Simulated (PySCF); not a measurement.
# The cost of calculations on C3H2NS

C3H2NS (SMILES [c-]1cncs1) has 7 atoms, and is taken here with a charge of −1 and with spin multiplicity 1. A run at the PBE0-D3(BJ)/ma-def2-TZVP level (193 basis functions) took 5.5 s in PySCF, on 1 thread of an Arm Neoverse V1. Every run below took under a minute.

Neighbour distances: C–S 1.74 Å, C–N 1.30 to 1.39 Å, C–C 1.39 Å, C–H 1.09 to 1.10 Å. Single points, computed with PySCF 2.14.0 (with in-house routines). Settings: ma-def2-TZVP (193 functions); density fitting. Hardware for each run: 1 thread of an Arm Neoverse V1.
- OPBE: 15 s; energy −568.42822 hartree, HOMO–LUMO gap 2.53 eV
- B97-2: 5.4 s; energy −568.48197 hartree, HOMO–LUMO gap 4.14 eV
- PBE0-D3(BJ): 5.5 s; energy −568.18586 hartree, HOMO–LUMO gap 4.37 eV

At the same numerical settings on the same kind of machine, PBE0-D3(BJ) took about 0.35 times as long as OPBE. A ratio under one can come from fewer iterations or a quieter host. The highest filled level lies above zero in at least one run, where the extra charge is then held only by the finite basis.

Each time is the wall time of a single run on a shared host, where other jobs can slow it. Results belong to these settings; their convergence is not shown here.
